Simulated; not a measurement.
# Zn32PS31 at 5 levels of theory: results, times and hardware

The system is a supercell of composition Zn32PS31 with a charge of −1 per cell. A run at the HSE06 level (64 atoms, 1×1×1 shifted k mesh) finished in 21 s, on one NVIDIA GB200 GPU and 8 threads of an Arm Neoverse V2. Every run below took under five minutes.

Cell: 64 atoms, edges of 10.713 Å, angles of 90°, 19.21 Å³ per atom. Single points with forces, populations and analysis of states, computed with an electronic-structure code. Settings: a 1×1×1 shifted k mesh; no spin polarisation; symmetry off.
- LDA (plane waves to 420 eV with PAW): 24 s on one NVIDIA H100 GPU and 2 threads of an AMD EPYC 7R13 (Zen 3); gap 2.66 eV, largest force 0.022 eV/Å
- PBE (plane waves to 420 eV with PAW): 12 s on one NVIDIA H100 GPU and 2 threads of an AMD EPYC 7R13 (Zen 3); gap 2.84 eV, largest force 0.021 eV/Å
- r²SCAN (plane waves to 500 eV with PAW): 14 s on one NVIDIA H100 GPU and 2 threads of an AMD EPYC 7R13 (Zen 3); gap 3.33 eV, largest force 0.056 eV/Å
- HSE06 (plane waves to 420 eV with PAW): 21 s on one NVIDIA GB200 GPU and 8 threads of an Arm Neoverse V2; gap 3.97 eV, largest force 0.038 eV/Å
- PBE0 (plane waves to 420 eV with PAW): 69 s on one NVIDIA H100 GPU and 2 threads of an AMD EPYC 7R13 (Zen 3); gap 4.68 eV, largest force 0.042 eV/Å

No ratio to PBE is drawn for r²SCAN, HSE06 or PBE0, because of different hardware or settings or a GPU on a shared host. The gap is 1.13 eV wider with HSE06 than with PBE.

The HSE06 run was launched with `dft run in.yaml --threads 8 --pin off --max-ram 118750MiB --runs-dir r --events-out ev --progress --plain --backend cuda --devices 0, --max-vram 170GiB`.

Times are wall-clock times, each measured once on a host shared with other jobs, which makes it rough. Other jobs may have used the GPU too. The times of the program are those of a development build of December 2026. Gaps lie between the cell's highest filled and lowest empty level on the k mesh. Results belong to these settings; their convergence is not shown here.
